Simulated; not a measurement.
# The cost of calculations on Si2N2H7F

Si2N2H7F (SMILES N[SiH2][SiH](N)F) has 12 atoms, and is taken here as neutral and with spin multiplicity 1. A run at the CCSD(T)/def2-TZVPP level (275 basis functions) finished in 2.9 min, on 4 threads of an Arm Neoverse V2. Every run below took under five minutes.

Neighbour distances include: Si–Si 2.34 Å, Si–F 1.62 Å, Si–N 1.70 to 1.73 Å, Si–H 1.48 to 1.50 Å. Single points, computed with an electronic-structure code. Each run used 4 threads of an Arm Neoverse V2.

| Method | Basis | Energy (hartree) | Correlation energy (hartree) | HOMO–LUMO gap (eV) | Dipole (D) | Wall time | Notes |
| --- | --- | --- | --- | --- | --- | --- | --- |
| PBE-D4 | def2-TZVPP (275 functions) | −792.25492 | – | 4.83 | 2.16 | 2.3 s | also forces |
| r²SCAN-D4 | def2-TZVPP (275 functions) | −792.63006 | – | 5.46 | 2.15 | 4.6 s | also forces |
| B3LYP-D4 | def2-TZVPP (275 functions) | −792.84780 | – | 6.57 | 2.08 | 4.6 s | also forces |
| PBE0-D4 | def2-TZVPP (275 functions) | −792.32157 | – | 6.99 | – | 3.0 s |  |
| ωB97X-V | def2-TZVPP (275 functions) | −792.62449 | – | 11.34 | – | 7.0 s |  |
| B2PLYP | def2-TZVPP (275 functions) | −792.40283 | – | – | – | 5.5 s | 13 frozen orbitals |
| MP2 | def2-QZVPP (521 functions) | −791.55574 | −0.99950 | – | – | 20 s | 13 frozen orbitals |
| CCSD(T) | def2-TZVPP (275 functions) | −791.52951 | −1.00235 | – | – | 2.9 min | 13 frozen orbitals |

On like hardware and at like settings, r²SCAN-D4/def2-TZVPP took about 2.0 times as long as PBE-D4/def2-TZVPP, and B3LYP-D4/def2-TZVPP about 2.0 times. No ratio to PBE-D4/def2-TZVPP is drawn for the other higher levels, since the runs differ in settings.

The CCSD(T)/def2-TZVPP run was launched with `dft run in.yaml --threads 4 --pin off --events-out ev --progress --plain --max-ram 10444MiB`.

Each time is the wall time of a single run on a shared host, where other jobs can slow it. The times of the program are those of a development build of December 2026. Unless noted, its times include a search for a lower state from other starts. The results hold for the settings shown, and need not be converged.
